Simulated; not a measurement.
# The cost of calculations on CH2FSi

CH2FSi (SMILES C=[Si+]F) has 5 atoms, and is taken here with a charge of +1 and with spin multiplicity 3, which need not be its ground state. A run at the PBE0/def2-TZVPD level (138 basis functions) finished in 7.8 s, on 1 thread of an Intel Xeon at 2.5 GHz (Skylake/Cascade Lake). Every run below took under ten seconds.

Neighbour distances: Si–F 1.58 Å, Si–C 1.79 Å, C–H 1.11 Å. Single point, run with an electronic-structure code. Settings: def2-TZVPD (138 functions); unrestricted. PBE0 took 7.8 s on 1 thread of an Intel Xeon at 2.5 GHz (Skylake/Cascade Lake). Result: energy −428.05725 hartree.

Another geometry was used too. Neighbour distances: Si–F 1.55 Å, Si–C 1.73 Å, C–H 1.09 Å. Single point, run with an electronic-structure code. Settings: def2-SVP (56 functions); unrestricted; no search from other starts. r²SCAN-D4 took 2.9 s on 1 thread of an Intel Xeon at 2.5 GHz (Skylake/Cascade Lake). Result: energy −427.91792 hartree.

The PBE0/def2-TZVPD run was launched with `dft run input.yaml --threads 1 --pin off --max-ram 2610MiB --events-out events.jsonl --progress --plain --runs-dir runs`.

Each time is the wall time of a single run on a host shared with other jobs, which makes it rough. The times of the program are those of a development build of December 2026. Unless noted, its times include a search for a lower state from other starts. The results hold for the settings shown, and need not be converged.
